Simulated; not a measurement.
GeH3O: results and run times by method

GeH3O has 5 atoms, and is taken here with a charge of +1 and with spin multiplicity 1. A run at the r²SCAN-D4/def2-SVP level (61 basis functions) took 0.56 s, on 1 thread of an Intel Xeon 6975P-C (Granite Rapids). Every run below took under ten seconds.

Neighbour distances: Ge–O 1.64 Å, O–H 0.97 Å. No bond of normal length joins GeHO, H and H, which come within 0.85 Å. Single points, run with an electronic-structure code. Hardware for each run: 1 thread of an Intel Xeon 6975P-C (Granite Rapids).

Method     Basis                    Energy (hartree)  HOMO–LUMO gap (eV)  Wall time  Notes
r²SCAN-D4  def2-SVP (61 functions)  −2153.34776       5.47                0.56 s     no search from other starts
HF         STO-3G (26 functions)    −2127.09059       –                   0.10 s

No cost ratio is given, since the runs differ in settings.

The r²SCAN-D4/def2-SVP run was launched with:
    dft run input.yaml --threads 1 --pin off --max-ram 2610MiB --events-out events.jsonl --progress --plain --runs-dir runs

Times are wall-clock times, each measured once on a host shared with other jobs, which makes it rough. The program was a development build of December 2026, and later builds may differ in speed. Unless noted, its times include a search for a lower state from other starts. The results hold for the settings shown, and need not be converged.
